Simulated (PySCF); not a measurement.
# C3H8FNSi at 3 levels of theory: results, times and hardware

C3H8FNSi (SMILES C=N[SiH](F)CC) has 14 atoms, and is taken here as neutral and with spin multiplicity 1. An NMR calculation at the B3LYP/pcSseg-1 level (149 basis functions) took 15 s in PySCF, on 1 thread of an Arm Neoverse V1. Every run below took under a minute.

Neighbour distances include: Si–F 1.63 Å, Si–N 1.75 Å, Si–C 1.86 Å, C–N 1.26 Å. NMR calculations, computed with PySCF 2.14.0 (with in-house routines). Settings: pcSseg-1 (149 functions); density fitting. Hardware for each run: 1 thread of an Arm Neoverse V1.
- BP86: 21 s; mean C shielding 116.0 ppm, mean H shielding 27.94 ppm, HOMO–LUMO gap 3.64 eV
- PBE: 21 s; mean C shielding 116.3 ppm, mean H shielding 27.86 ppm, HOMO–LUMO gap 3.61 eV
- B3LYP: 15 s; mean C shielding 115.6 ppm, mean H shielding 28.15 ppm, HOMO–LUMO gap 5.70 eV

At the same numerical settings on the same kind of machine, B3LYP took about 0.69 times as long as PBE. A ratio under one can come from fewer iterations or a quieter host.

Times are wall-clock times, each measured once on a host shared with other jobs, which makes it rough. The results hold for the settings shown, and need not be converged.
